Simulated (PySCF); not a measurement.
# CH2GdO: results and run times by method

CH2GdO has 5 atoms, and is taken here with a charge of +3 and with spin multiplicity 1. A run at the r²SCAN level (71 basis functions) took 31 s in PySCF, on 2 threads of an Intel Xeon at 2.5 GHz (Skylake/Cascade Lake), building on an earlier run. Every run below took under a minute.

Neighbour distances: Gd–O 2.09 Å, Gd–C 3.36 Å, C–O 1.27 Å, C–H 1.11 Å. Single points with forces, run with PySCF 2.14.0. Settings: Gd lcecp-1-SVP with ECP53, O def2-SVP, C def2-SVP, H def2-SVP (71 functions); density fitting; 7 f electrons in the core, outside the multiplicity; started from an earlier run. Each run used 2 threads of an Intel Xeon at 2.5 GHz (Skylake/Cascade Lake).

| Method | Energy (hartree) | HOMO–LUMO gap (eV) | Wall time |
| --- | --- | --- | --- |
| M06-L | −149.03408 | 3.85 | 28 s |
| r²SCAN | −148.98431 | 3.98 | 31 s |

No cost ratio is given, because of a start from an earlier run.

The r²SCAN run was launched with `OMP_NUM_THREADS=2 python run.py`.

Each time is the wall time of a single run on a host shared with other jobs, which makes it rough. The results hold for the settings shown, and need not be converged.
